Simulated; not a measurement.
# The cost of calculations on CH5BrSi2

CH5BrSi2 (SMILES [SiH3]C=[SiH]Br) has 9 atoms, and is taken here as neutral and with spin multiplicity 1. A run at the r²SCAN-D4/def2-SVP level (107 basis functions) needed 9.6 s, on 2 threads of an AMD EPYC (Zen 3).

Neighbour distances: Si–Br 2.24 Å, Si–C 1.76 to 1.87 Å, Si–H 1.45 to 1.47 Å, C–H 1.08 Å. Single points, computed with an electronic-structure code. Hardware for each run: 2 threads of an AMD EPYC (Zen 3).

| Method | Basis | Energy (hartree) | Wall time | Notes |
| --- | --- | --- | --- | --- |
| r²SCAN-D4 | def2-SVP (107 functions) | −3193.63451 | 9.6 s | no search from other starts |
| HF | STO-3G (46 functions) | −3156.14207 | 1.7 s |  |

No cost ratio is given, since the runs differ in settings.

The r²SCAN-D4/def2-SVP run was launched with `dft run input.yaml --threads 2 --pin off --max-ram 4350MiB --events-out events.jsonl --progress --plain --runs-dir runs`.

Times are wall-clock times, each measured once on a shared host, where other jobs can slow it. The program was a development build of December 2026, and later builds may differ in speed. Unless noted, its times include a search for a lower state from other starts. Results belong to these settings; their convergence is not shown here.
